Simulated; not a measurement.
# KBH3O3 at 11 levels of theory: results, times and hardware

KBH3O3 has 8 atoms, and is taken here with a charge of +1 and with spin multiplicity 1. A run at the CCSD(T)/def2-TZVPPD level (244 basis functions) needed 36 s, on 4 threads of an Intel Xeon 6975P-C (Granite Rapids).

Neighbour distances: K–O 2.67 to 2.74 Å, K–B 3.22 Å, B–O 1.35 to 1.38 Å, O–H 0.96 Å. Single points, computed with an electronic-structure code. Hardware for each run: 4 threads of an Intel Xeon 6975P-C (Granite Rapids).

| Method | Basis | Energy (hartree) | Correlation energy (hartree) | Wall time | Notes |
| --- | --- | --- | --- | --- | --- |
| BLYP-D4 | def2-TZVPPD (244 functions) | −852.35256 | – | 1.7 s |  |
| PBE-D4 | def2-TZVPPD (244 functions) | −851.89784 | – | 1.2 s |  |
| B97M-V | def2-TZVPPD (244 functions) | −852.18541 | – | 4.0 s |  |
| r²SCAN-D4 | def2-TZVPPD (244 functions) | −852.23690 | – | 2.4 s |  |
| HF | STO-3G (36 functions) | −840.87257 | – | 0.15 s |  |
| B3LYP-D4 | def2-TZVPPD (244 functions) | −852.42055 | – | 1.6 s |  |
| HSE06-D4 | def2-TZVPPD (244 functions) | −851.93322 | – | 1.8 s |  |
| ωB97M-V | def2-TZVPPD (244 functions) | −852.29891 | – | 4.6 s |  |
| B2PLYP | def2-TZVPPD (244 functions) | −852.08470 | – | 3.1 s | 9 frozen orbitals |
| MP2 | def2-QZVPPD (430 functions) | −851.45901 | −1.08398 | 9.5 s | 9 frozen orbitals |
| CCSD(T) | def2-TZVPPD (244 functions) | −851.37635 | −1.02381 | 36 s | 9 frozen orbitals |

At the same numerical settings on the same kind of machine, ωB97M-V/def2-TZVPPD took about 3.8 times as long as PBE-D4/def2-TZVPPD, B2PLYP/def2-TZVPPD about 2.6 times and CCSD(T)/def2-TZVPPD about 30 times. No ratio to PBE-D4/def2-TZVPPD is drawn for MP2/def2-QZVPPD, since the runs differ in settings.

The CCSD(T)/def2-TZVPPD run was launched with `dft run in.yaml --threads 4 --pin off --events-out ev --progress --plain --max-ram 9574MiB`.

Times are wall-clock times, each measured once on a shared host, where other jobs can slow it. The times of the program are those of a development build of December 2026. Unless noted, its times include a search for a lower state from other starts. Results belong to these settings; their convergence is not shown here.
